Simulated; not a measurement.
# Timings for CH8GeO: LDA and PBE0

CH8GeO has 11 atoms, and is taken here as neutral and with spin multiplicity 1. A geometry optimisation at the PBE0-D4/def2-SVP level (100 basis functions) needed 77 s, on 2 threads of an Arm Neoverse V1. Every run below took under five minutes.

Neighbour distances at the start: Ge–C 1.95 Å, Ge–H 1.53 to 1.55 Å, O–H 0.97 to 0.98 Å, C–H 1.10 Å. No bond of normal length joins CH6Ge and H2O, which come within 1.86 Å. Geometry optimisation, run with an electronic-structure code. Settings: def2-SVP (100 functions). PBE0-D4 took 77 s on 2 threads of an Arm Neoverse V1. Result: energy −2194.39061 hartree, dipole 0.94 D.

Neighbour distances at the start: Ge–C 1.95 Å, Ge–H 1.54 to 1.55 Å, O–H 0.98 to 0.99 Å, C–H 1.11 Å. No bond of normal length joins CH6Ge and H2O, which come within 1.93 Å. Geometry optimisation, run with an electronic-structure code. Settings: def2-SVP (100 functions). LDA took 41 s on 2 threads of an Arm Neoverse N1. Result: energy −2190.63498 hartree, dipole 0.87 D.

The PBE0-D4 run was launched with `dft run input.yaml --threads 2 --pin off --max-ram 3072MiB --backend cpu --events-out ev --progress --plain --runs-dir out`.

Each time is the wall time of a single run on a shared host, where other jobs can slow it. The times of the program are those of a development build of December 2026. Unless noted, its times include a search for a lower state from other starts. Results belong to these settings; their convergence is not shown here.
